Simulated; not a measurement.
# The cost of calculations on C6H9ClSi

C6H9ClSi (SMILES CC#C[Si]1(Cl)CCC1) has 17 atoms, and is taken here as neutral and with spin multiplicity 1. A run at the CCSD(T)/def2-SVP level (165 basis functions) finished in 66 s, on 4 threads of an Arm Neoverse V1. Every run below took under five minutes.

Neighbour distances: Si–Cl 2.09 Å, Si–C 1.82 to 1.89 Å, C–C 1.22 to 1.57 Å, C–H 1.10 Å. Single points, run with an electronic-structure code. Each run used 4 threads of an Arm Neoverse V1.

| Method | Basis | Energy (hartree) | Correlation energy (hartree) | HOMO–LUMO gap (eV) | Dipole (D) | Wall time | Notes |
| --- | --- | --- | --- | --- | --- | --- | --- |
| PBE0 | def2-SVPD (243 functions) | −982.80731 | – | 7.38 | 2.84 | 10 s | also forces |
| MP2 | def2-TZVPP (396 functions) | −982.28266 | −1.28603 | – | – | 22 s | 16 frozen orbitals |
| CCSD(T) | def2-SVP (165 functions) | −981.62309 | −1.14519 | – | – | 66 s | 16 frozen orbitals |

No ratio to PBE0/def2-SVPD is drawn for MP2/def2-TZVPP or CCSD(T)/def2-SVP, since the runs differ in settings.

Another geometry was used too. Neighbour distances: Si–Cl 2.03 Å, Si–C 1.84 to 1.91 Å, C–C 1.21 to 1.54 Å, C–H 1.09 Å. Single point, run with an electronic-structure code. Settings: def2-SVP (165 functions); no search from other starts. r²SCAN-D4 took 3.0 s on 4 threads of an Arm Neoverse V1. Result: energy −983.13893 hartree.

The CCSD(T)/def2-SVP run was launched with `dft run input.yaml --threads 4 --pin off --max-ram 7830MiB --events-out events.jsonl --progress --plain --runs-dir runs`.

Times are wall-clock times, each measured once on a shared host, where other jobs can slow it. The times of the program are those of a development build of December 2026. Unless noted, its times include a search for a lower state from other starts. The results hold for the settings shown, and need not be converged.
